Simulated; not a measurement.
# TaO at 11 levels of theory: results, times and hardware

TaO has 2 atoms, and is taken here with a charge of +1 and with spin multiplicity 5, which need not be its ground state. A run at the CCSD(T)/def2-QZVPP level (138 basis functions) needed 77 s, on one NVIDIA H100 GPU and 2 threads of an AMD EPYC 7R13 (Zen 3).

Neighbour distances: Ta–O 1.70 Å. Single points, computed with an electronic-structure code. Settings: unrestricted; core potential.

| Method | Basis | Energy (hartree) | Correlation energy (hartree) | Wall time | Hardware | Notes |
| --- | --- | --- | --- | --- | --- | --- |
| LDA | def2-SVP (46 functions) | −131.00733 | – | 2.1 s | 1 thread, AMD EPYC 9R45 (Zen 5) |  |
| PBE | def2-SVP (46 functions) | −131.63819 | – | 5.5 s | 1 thread, AMD EPYC 9R45 (Zen 5) |  |
| r²SCAN | def2-SVP (46 functions) | −131.68367 | – | 7.0 s | 1 thread, AMD EPYC 9R45 (Zen 5) |  |
| HF | def2-SVP (46 functions) | −130.81426 | – | 0.69 s | 1 thread, AMD EPYC 9R45 (Zen 5) |  |
| B3LYP | def2-SVP (46 functions) | −131.70269 | – | 1.4 s | 1 thread, AMD EPYC 9R45 (Zen 5) |  |
| HSE06 | def2-SVP (46 functions) | −131.59556 | – | 1.7 s | 1 thread, AMD EPYC 9R45 (Zen 5) |  |
| PBE0 | def2-SVP (46 functions) | −131.59930 | – | 1.5 s | 1 thread, AMD EPYC 9R45 (Zen 5) |  |
| B2PLYP | def2-SVP (46 functions) | −131.43514 | – | 4.1 s | 1 thread, AMD EPYC 9R45 (Zen 5) | 5 frozen orbitals |
| RPA@PBE | def2-SVP (46 functions) | −131.14022 | −0.35239 | 6.0 s | 1 thread, AMD EPYC 9R45 (Zen 5) | 5 frozen orbitals |
| CCSD(T) | def2-SVP (46 functions) | −131.02715 | −0.21289 | 7.5 s | 1 thread, AMD EPYC 9R45 (Zen 5) | 5 frozen orbitals |
| CCSD(T) | def2-QZVPP (138 functions) | −131.22370 | −0.29053 | 77 s | 1 × NVIDIA H100 + 2 threads, AMD EPYC 7R13 (Zen 3) | 5 frozen orbitals |
| CCSDT(Q) | def2-SVP (46 functions) | −131.02835 | −0.21408 | 27 s | 1 thread, AMD EPYC 9R45 (Zen 5) | 5 frozen orbitals |

No ratio to PBE/def2-SVP is drawn for the higher levels, because of different hardware or settings or searches for a lower state. CCSDT(Q)/def2-SVP lies 1.20 millihartree below CCSD(T)/def2-SVP.

The CCSD(T)/def2-QZVPP run was launched with `dft run in.yaml --threads 2 --pin off --events-out ev --progress --plain --max-ram 24576MiB --backend cuda --devices 0, --max-vram 18GiB`.

Each time is the wall time of a single run on a host shared with other jobs, which makes it rough. Other jobs may have used the GPU too. The program was a development build of December 2026, and later builds may differ in speed. Unless noted, its times include a search for a lower state from other starts. The results hold for the settings shown, and need not be converged.
